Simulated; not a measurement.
# SnGe17 at 2 levels of theory: results, times and hardware

The system is a periodic cell of composition SnGe17. A run at the r²SCAN level (54 atoms, 2×2×2 k mesh) finished in 2.0 min, on 12 threads of an Intel Xeon Platinum 8488C (Sapphire Rapids). Every run below took under five minutes.

Cell: 54 atoms, space group P1, edges of 12.122, 12.122 and 12.270 Å, angles of 59.6°, 59.6° and 60.8°, 23.60 Å³ per atom. Single point with analysis of states, run with an electronic-structure code. Settings: plane waves to 500 eV with PAW; a 2×2×2 k mesh; no spin polarisation. r²SCAN took 2.0 min on 12 threads of an Intel Xeon Platinum 8488C (Sapphire Rapids). Result: gap 0.11 eV.

Starting cell: 54 atoms, space group P1, edges of 12.122, 12.122 and 12.270 Å, angles of 59.6°, 59.6° and 60.8°, 23.60 Å³ per atom. Its atoms' positions may differ from those above. Relaxation of the atoms, computed with an electronic-structure code. Settings: plane waves to 420 eV with PAW; a 2×2×2 k mesh; no spin polarisation. PBEsol took 2.7 min on 12 threads of an Intel Xeon Platinum 8488C (Sapphire Rapids). Result: gap 0.02 eV.

The r²SCAN run was launched with `dft run input.yaml --threads 12 --pin off --max-ram 24576MiB --backend cpu --events-out ev --progress --plain --runs-dir out`.

Each time is the wall time of a single run on a host shared with other jobs, which makes it rough. The times of the program are those of a development build of December 2026. Gaps are read on the k mesh, which can miss the band edges. The results hold for the settings shown, and need not be converged.
